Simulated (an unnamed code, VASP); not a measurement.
# KRuO2 at 2 levels of theory: results, times and hardware

The system is a crystal of composition KRuO2. A run at the r²SCAN level (8 atoms, 12×12×4 k mesh) needed 3.2 min in the unnamed code, on 1 thread of an Intel Xeon Platinum 8259CL (Cascade Lake).

Starting cell: 8 atoms, space group P6_3/mmc, edges of 3.195, 3.195 and 13.109 Å, angles of 90°, 90° and 120°, 14.49 Å³ per atom. Relaxation of cell and atoms, computed with VASP 6.6.1. Settings: plane waves to 520 eV with PAW (K_sv, O, Ru_pv); a 5×5×1 k mesh; no spin polarisation; PBE. Result: relaxed volume 13.12 Å³/atom, no gap.

Another cell: 8 atoms, space group P6_3/mmc, edges of 3.238, 3.238 and 11.508 Å, angles of 90°, 90° and 120°, 13.06 Å³ per atom. Single point with forces, stress and populations, computed with the unnamed code. Settings: plane waves to 500 eV with PAW; a 12×12×4 k mesh; spin-polarised. r²SCAN took 3.2 min on 1 thread of an Intel Xeon Platinum 8259CL (Cascade Lake). Result: no gap, pressure −3.9 GPa, largest force 0.015 eV/Å, net moment 2.00 μB.

The r²SCAN run was launched with `dft run input.yaml --threads 1 --pin off --max-ram 2560MiB --backend cpu --events-out ev --progress --plain --runs-dir out`.

Times are wall-clock times, each measured once on a host shared with other jobs, which makes it rough. The unnamed code was a development build of December 2026, and later builds may differ in speed. With spin, its times can include a search for a lower state. The 5×5×1 mesh is coarse, and a denser one would cost more. Some runs may not have reached the lowest state. The results hold for the settings shown, and need not be converged.
